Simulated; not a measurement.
# What PBE and HSE06 cost for NaAlSe2

The system is a crystal of composition NaAlSe2. A run at the HSE06 level (8 atoms, 4×4×4 k mesh) finished in 2.3 min, on one NVIDIA H100 GPU and 1 thread of an AMD EPYC 7R13 (Zen 3). Every run below took under five minutes.

Cell: 8 atoms, space group I-42d, edges of 6.701 Å, angles of 121°, 121° and 88.2°, 26.17 Å³ per atom. Single points with forces, stress and bands on a path, computed with an electronic-structure code. Settings: no spin polarisation.

| Method | Basis | k mesh | Gap (eV) | Pressure (GPa) | Largest force (eV/Å) | Wall time | Hardware | Notes |
| --- | --- | --- | --- | --- | --- | --- | --- | --- |
| PBE | PAW, 420 eV | 6×6×6 | 2.69 | 1.3 | 0.129 | 53 s | 1 thread, AMD EPYC 7R13 (Zen 3) | also fields on a grid |
| r²SCAN | PAW, 500 eV | 6×6×6 | 3.36 | 0.0 | 0.000 | 48 s | 1 thread, AMD EPYC 7R13 (Zen 3) |  |
| HSE06 | PAW, 420 eV | 4×4×4 | 3.68 | 0.2 | 0.025 | 2.3 min | 1 × NVIDIA H100 + 1 thread, AMD EPYC 7R13 (Zen 3) |  |

No ratio to PBE is drawn for r²SCAN or HSE06, since the runs differ in hardware or settings.

Starting cell: 8 atoms, space group I-42d, edges of 6.812 Å, angles of 122°, 122° and 86.6°, 27.06 Å³ per atom. Relaxation of cell and atoms, run with an electronic-structure code. Further output: fields on a grid. Settings: plane waves to 500 eV with PAW; a 6×6×6 k mesh; no spin polarisation. r²SCAN took 4.5 min on 1 thread of an AMD EPYC 7R13 (Zen 3). Result: relaxed volume 26.17 Å³/atom, gap 3.36 eV.

The r²SCAN (relaxation) run was launched with `dft run input.yaml --threads 1 --pin off --max-ram 29491MiB --backend cpu --events-out ev --progress --plain --runs-dir out`.

Times are wall-clock times, each measured once on a shared host, where other jobs can slow it. Other jobs may have used the GPU too. The times of the program are those of a development build of December 2026. Gaps are read on the k mesh, which can miss the band edges. The results hold for the settings shown, and need not be converged.
